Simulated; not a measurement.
# What PBE and PBE0 cost for Li9

Li9 has 9 atoms, and is taken here with a charge of −1 and with spin multiplicity 1. A run at the PBE0/def2-TZVPD level (153 basis functions) needed 6.0 s, on 4 threads of an Arm Neoverse V1. Every run below took under ten seconds.

Neighbour distances: Li–Li 2.54 to 2.94 Å. Single points, computed with an electronic-structure code. Settings: def2-TZVPD (153 functions). Each one ran with 4 threads of an Arm Neoverse V1.
- PBE (no search from other starts; started from an earlier run): 1.9 s; energy −67.49417 hartree, HOMO–LUMO gap 0.14 eV
- r²SCAN (no search from other starts; started from an earlier run): 4.0 s; energy −67.63851 hartree, HOMO–LUMO gap 0.20 eV
- PBE0: 6.0 s; energy −67.52395 hartree, HOMO–LUMO gap 0.81 eV

No ratio to PBE is drawn for r²SCAN or PBE0, because of different settings or a start from an earlier run. The highest filled level lies above zero in at least one run, where the extra charge is then held only by the finite basis.

The PBE0 run was launched with `dft run in.yaml --threads 4 --pin off --events-out ev --progress --plain --max-ram 3916MiB`.

Each time is the wall time of a single run on a host shared with other jobs, which makes it rough. The program was a development build of December 2026, and later builds may differ in speed. Unless noted, its times include a search for a lower state from other starts. Results belong to these settings; their convergence is not shown here.
